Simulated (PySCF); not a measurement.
# What BLYP and B3LYP cost for CHNYb

CHNYb has 4 atoms, and is taken here with a charge of +3 and with spin multiplicity 1. A run at the B3LYP level (66 basis functions) needed 1.8 s in PySCF, on 2 threads of an Intel Xeon 6975P-C (Granite Rapids), building on an earlier run.

Neighbour distances: Yb–N 2.15 Å, C–N 1.17 Å, C–H 1.12 Å. Single points with forces, computed with PySCF 2.14.0. Settings: Yb lcecp-1-SVP with ECP59, N def2-SVP, C def2-SVP, H def2-SVP (66 functions); density fitting; 13 f electrons in the core, outside the multiplicity; started from an earlier run. Hardware for each run: 2 threads of an Intel Xeon 6975P-C (Granite Rapids).
- BLYP: 2.0 s; energy −131.37162 hartree, HOMO–LUMO gap 4.90 eV
- TPSS: 2.8 s; energy −131.43983 hartree, HOMO–LUMO gap 5.36 eV
- B3LYP: 1.8 s; energy −131.43194 hartree, HOMO–LUMO gap 6.67 eV
- ωB97X: 2.1 s; energy −131.40355 hartree, HOMO–LUMO gap 12.35 eV

No ratio to BLYP is drawn for TPSS, B3LYP or ωB97X, because of a start from an earlier run.

The B3LYP run was launched with `OMP_NUM_THREADS=2 python run.py`.

Times are wall-clock times, each measured once on a shared host, where other jobs can slow it. Results belong to these settings; their convergence is not shown here.
